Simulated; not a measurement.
# How long does r²SCAN take for LiCaMgSiN3?

The system is a crystal of composition LiCaMgSiN3. A run at the r²SCAN level (14 atoms, 6×6×5 k mesh) finished in 93 s, on 1 thread of an Arm Neoverse V1. Every run below took under five minutes.

Cell: 14 atoms, space group C2/m, edges of 5.682, 5.682 and 6.036 Å, angles of 93.6°, 93.6° and 121.1°, 11.83 Å³ per atom. Single points with forces, stress, populations, fields on a grid and field gradients, run with an electronic-structure code. Settings: a 6×6×5 k mesh; no spin polarisation. Each run used 1 thread of an Arm Neoverse V1.

| Method | Basis | Gap (eV) | Pressure (GPa) | Largest force (eV/Å) | Wall time |
| --- | --- | --- | --- | --- | --- |
| PBE | PAW, 420 eV | 2.89 | −0.1 | 0.088 | 42 s |
| r²SCAN | PAW, 500 eV | 3.43 | −3.3 | 0.247 | 93 s |

No ratio is drawn from the two times, since the runs differ in settings.

The r²SCAN run was launched with `dft run input.yaml --threads 1 --pin off --max-ram 2560MiB --backend cpu --events-out ev --progress --plain --runs-dir out`.

Times are wall-clock times, each measured once on a host shared with other jobs, which makes it rough. The times of the program are those of a development build of December 2026. Gaps are read on the k mesh, which can miss the band edges. Results belong to these settings; their convergence is not shown here.
